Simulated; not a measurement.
# CH5FGeSn at 2 levels of theory: results, times and hardware

CH5FGeSn (SMILES [F][Sn][CH2][GeH3]) has 9 atoms, and is taken here as neutral and with spin multiplicity 1. A run at the r²SCAN-D4/def2-SVP level (111 basis functions) took 2.1 s, on 2 threads of an Arm Neoverse V1. Every run below took under ten seconds.

Neighbour distances include: Sn–F 2.06 Å, Sn–C 2.28 Å, Ge–C 1.97 Å, Ge–H 1.50 Å. Single points, run with an electronic-structure code. Each one ran with 2 threads of an Arm Neoverse V1.
- r²SCAN-D4 (def2-SVP, 111 functions; no search from other starts; core potential): 2.1 s; energy −2431.90489 hartree
- HF (STO-3G, 60 functions): 0.60 s; energy −8153.38730 hartree

No cost ratio is given, since the runs differ in settings.

The r²SCAN-D4/def2-SVP run was launched with `dft run input.yaml --threads 2 --pin off --max-ram 4350MiB --events-out events.jsonl --progress --plain --runs-dir runs`.

Times are wall-clock times, each measured once on a host shared with other jobs, which makes it rough. The times of the program are those of a development build of December 2026. Unless noted, its times include a search for a lower state from other starts. Results belong to these settings; their convergence is not shown here.
